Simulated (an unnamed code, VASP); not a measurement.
# What HSE06 cost for In7GaAsP7

The system is a periodic cell of composition In7GaAsP7. A run at the HSE06 level (64 atoms, 1×1×1 k mesh) took 93 s in the unnamed code, on one NVIDIA H100 GPU and 2 threads of an AMD EPYC 7R13 (Zen 3).

Cell: 64 atoms, space group P1, edges of 11.695 Å, angles of 90°, 24.99 Å³ per atom. Single point with forces, populations, fields on a grid and analysis of states, run with the unnamed code. Settings: plane waves to 420 eV with PAW; a 1×1×1 k mesh; no spin polarisation. HSE06 took 93 s on one NVIDIA H100 GPU and 2 threads of an AMD EPYC 7R13 (Zen 3). Result: gap 1.44 eV, largest force 0.111 eV/Å.

The cell is the same as above. Single point with forces, stress and fields on a grid, run with VASP 6.6.1. Settings: plane waves to 500 eV with PAW (As, Ga_d, In_d, P); a 1×1×1 shifted k mesh; no spin polarisation; symmetry off. PBEsol result: gap 1.53 eV, pressure 0.0 GPa, largest force 0.028 eV/Å.

The HSE06 run was launched with `dft run in.yaml --threads 2 --pin off --max-ram 61750MiB --runs-dir r --events-out ev --progress --plain --backend cuda --devices 0, --max-vram 37GiB`.

Times are wall-clock times, each measured once on a host shared with other jobs, which makes it rough. Other jobs may have used the GPU too. The times of the unnamed code are those of a development build of December 2026. Gaps are read on the k mesh, which can miss the band edges. Results belong to these settings; their convergence is not shown here.
